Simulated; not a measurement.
# Timings for C6H6O: HF and r²SCAN

C6H6O (SMILES C#CC1=CCCO1) has 13 atoms, and is taken here as neutral and with spin multiplicity 1. A run at the r²SCAN-D4/def2-SVP level (128 basis functions) took 4.5 s, on 2 threads of an Arm Neoverse N1.

Neighbour distances: C–O 1.37 to 1.42 Å, C–C 1.20 to 1.54 Å, C–H 1.05 to 1.09 Å. Single points, run with an electronic-structure code. Hardware for each run: 2 threads of an Arm Neoverse N1.

| Method | Basis | Energy (hartree) | HOMO–LUMO gap (eV) | Wall time | Notes |
| --- | --- | --- | --- | --- | --- |
| r²SCAN-D4 | def2-SVP (128 functions) | −306.96005 | 3.93 | 4.5 s | no search from other starts |
| HF | STO-3G (41 functions) | −301.66128 | – | 0.40 s |  |

No ratio is drawn from the two times, since the runs differ in settings.

The r²SCAN-D4/def2-SVP run was launched with `dft run input.yaml --threads 2 --pin off --max-ram 5220MiB --events-out events.jsonl --progress --plain --runs-dir runs`.

Each time is the wall time of a single run on a shared host, where other jobs can slow it. The program was a development build of December 2026, and later builds may differ in speed. Unless noted, its times include a search for a lower state from other starts. The results hold for the settings shown, and need not be converged.
